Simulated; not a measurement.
# How long does HSE06 take for B4Sb3As?

The system is a crystal of composition B4Sb3As. A run at the HSE06 level (8 atoms, 6×6×6 k mesh) needed 10 min, on 4 threads of an Arm Neoverse V1.

Cell: 8 atoms, space group R3m, edges of 12.058 Å, angles of 17.3°, 17.00 Å³ per atom. Single points with forces, stress and bands on a path, run with an electronic-structure code. Settings: no spin polarisation. Each one ran with 4 threads of an Arm Neoverse V1.

| Method | Basis | k mesh | Gap (eV) | Pressure (GPa) | Largest force (eV/Å) | Wall time | Notes |
| --- | --- | --- | --- | --- | --- | --- | --- |
| PBE | PAW, 420 eV | 8×8×8 | 0.75 | 1.5 | 0.073 | 22 s | also fields on a grid |
| r²SCAN | PAW, 500 eV | 8×8×8 | 0.87 | 0.0 | 0.001 | 29 s | also fields on a grid |
| HSE06 | PAW, 420 eV | 6×6×6 | 1.28 | −1.4 | 0.036 | 10 min |  |
| PBE0 | PAW, 420 eV | 6×6×6 | 1.94 | −1.5 | 0.041 | 11 min | also fields on a grid |

No ratio to PBE is drawn for r²SCAN, HSE06 or PBE0, since the runs differ in settings.

Starting cell: 8 atoms, space group R3m, edges of 12.113 Å, angles of 17.3°, 17.24 Å³ per atom. Relaxation of cell and atoms, run with an electronic-structure code. Further output: fields on a grid. Settings: plane waves to 500 eV with PAW; an 8×8×8 k mesh; no spin polarisation. r²SCAN took 2.0 min on 4 threads of an Arm Neoverse V1. Result: relaxed volume 17.00 Å³/atom, gap 0.87 eV.

The HSE06 run was launched with `dft run input.yaml --threads 4 --pin off --max-ram 6451MiB --backend cpu --events-out ev --progress --plain --runs-dir out`.

Each time is the wall time of a single run on a host shared with other jobs, which makes it rough. The program was a development build of December 2026, and later builds may differ in speed. Gaps are read on the k mesh, which can miss the band edges. The results hold for the settings shown, and need not be converged.
